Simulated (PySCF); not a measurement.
# The cost of calculations on C9H9O2

C9H9O2 (SMILES CC(=O)C([O-])c1ccccc1) has 20 atoms, and is taken here with a charge of −1 and with spin multiplicity 1. An NMR calculation at the PBE0/pcSseg-1 level (232 basis functions) needed 25 s in PySCF, on 1 thread of an AMD EPYC 9R45 (Zen 5). Every run below took under a minute.

Neighbour distances: C–O 1.22 to 1.32 Å, C–C 1.40 to 1.55 Å, C–H 1.09 to 1.13 Å. NMR calculation, run with PySCF 2.14.0 (with in-house routines). Settings: pcSseg-1 (232 functions); density fitting. PBE0 took 25 s on 1 thread of an AMD EPYC 9R45 (Zen 5). Result: mean C shielding 52.9 ppm, mean H shielding 25.90 ppm, HOMO–LUMO gap 4.01 eV.

The geometry is the same as above. Single point, run with PySCF 2.14.0 (with in-house routines). Settings: ma-def2-SVP (243 functions); density fitting. ωB97X-D3(BJ) took 17 s on 1 thread of an AMD EPYC 9R45 (Zen 5). Result: energy −498.69734 hartree, HOMO–LUMO gap 7.46 eV.

Times are wall-clock times, each measured once on a shared host, where other jobs can slow it. Results belong to these settings; their convergence is not shown here.
